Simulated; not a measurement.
# C2H6AlNO3: results and run times by method

C2H6AlNO3 has 13 atoms, and is taken here as neutral and with spin multiplicity 1. A run at the CCSD(T)/def2-SVP level (132 basis functions) finished in 35 s, on 2 threads of an Arm Neoverse V2. Every run below took under a minute.

Neighbour distances include: Al–O 1.72 to 1.73 Å, Al–N 2.00 Å, Al–C 2.02 to 2.40 Å, C–O 1.32 Å. Single points, computed with an electronic-structure code. Each one ran with 2 threads of an Arm Neoverse V2.
- MP2 (def2-TZVPP, 312 functions; 11 frozen orbitals): 11 s; energy −601.82787 hartree, correlation energy −1.32530 hartree
- CCSD(T) (def2-SVP, 132 functions; 11 frozen orbitals): 35 s; energy −601.09567 hartree, correlation energy −1.11918 hartree

No cost ratio is given, since the runs differ in settings.

Another geometry was used too. Neighbour distances include: Al–O 1.65 Å, Al–N 2.02 Å, Al–C 2.05 to 2.40 Å, C–O 1.33 Å. Single point, computed with an electronic-structure code. Settings: def2-SVP (132 functions); no search from other starts. r²SCAN-D4 took 3.3 s on 2 threads of an Arm Neoverse V2. Result: energy −602.24567 hartree, HOMO–LUMO gap 5.17 eV.

The CCSD(T)/def2-SVP run was launched with `dft run input.yaml --threads 2 --pin off --max-ram 6090MiB --events-out events.jsonl --progress --plain --runs-dir runs`.

Times are wall-clock times, each measured once on a host shared with other jobs, which makes it rough. The times of the program are those of a development build of December 2026. Unless noted, its times include a search for a lower state from other starts. The results hold for the settings shown, and need not be converged.
